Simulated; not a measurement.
# Timings for Si15C15P: PBE, HSE06 and more

The system is a supercell of composition Si15C15P with a charge of +1 per cell. A run at the HSE06 level (31 atoms, 1×1×1 shifted k mesh) needed 11 s, on 8 threads of an Intel Xeon Platinum 8259CL (Cascade Lake), building on an earlier run. Every run below took under a minute.

Cell: 31 atoms, edges of 7.586 Å, angles of 109.5°, 10.84 Å³ per atom. Single points with forces, run with an electronic-structure code. Settings: a 1×1×1 shifted k mesh; no spin polarisation. Each one ran with 8 threads of an Intel Xeon Platinum 8259CL (Cascade Lake).
- PBE (plane waves to 550 eV with PAW (an earlier set)): 2.4 s; gap 0.97 eV, largest force 0.019 eV/Å
- r²SCAN (plane waves to 500 eV with PAW (an earlier set)): 3.3 s; gap 1.14 eV, largest force 0.208 eV/Å
- HSE06 (plane waves to 420 eV with PAW (an earlier set); started from an earlier run; also populations and analysis of states): 11 s; largest force 0.296 eV/Å

No ratio to PBE is drawn for r²SCAN or HSE06, since the runs differ in settings. At one k point in this cell, the results of HSE06 may be off.

The HSE06 run was launched with `dft run input.yaml --threads 8 --pin off --max-ram 18841MiB --backend cpu --events-out ev --progress --plain --runs-dir out`.

Times are wall-clock times, each measured once on a shared host, where other jobs can slow it. The program was a development build of December 2026, and later builds may differ in speed. Gaps lie between the cell's highest filled and lowest empty level on the k mesh. The 1×1×1 mesh is coarse, and a denser one would cost more. The results hold for the settings shown, and need not be converged.
